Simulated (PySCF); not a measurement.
# What B97-2 and PBE0 cost for C5HF2O2S

C5HF2O2S (SMILES O=C([O-])c1scc(F)c1F) has 11 atoms, and is taken here with a charge of −1 and with spin multiplicity 1. An NMR calculation at the PBE0/pcSseg-1 level (182 basis functions) took 35 s in PySCF, on 1 thread of an Arm Neoverse N1. Every run below took under a minute.

Neighbour distances include: C–S 1.72 to 1.73 Å, C–F 1.35 to 1.36 Å, C–O 1.22 to 1.25 Å, C–C 1.36 to 1.55 Å. NMR calculations, computed with PySCF 2.14.0 (with in-house routines). Settings: density fitting. Hardware for each run: 1 thread of an Arm Neoverse N1.
- B97-2 (def2-SVPD, 227 functions; also field gradients): 55 s; mean C shielding 60.6 ppm, mean H shielding 26.22 ppm, HOMO–LUMO gap 5.12 eV
- PBE0 (pcSseg-1, 182 functions): 35 s; mean C shielding 43.3 ppm, mean H shielding 26.06 ppm, HOMO–LUMO gap 5.30 eV

No cost ratio is given, since the runs differ in settings.

Times are wall-clock times, each measured once on a host shared with other jobs, which makes it rough. The results hold for the settings shown, and need not be converged.
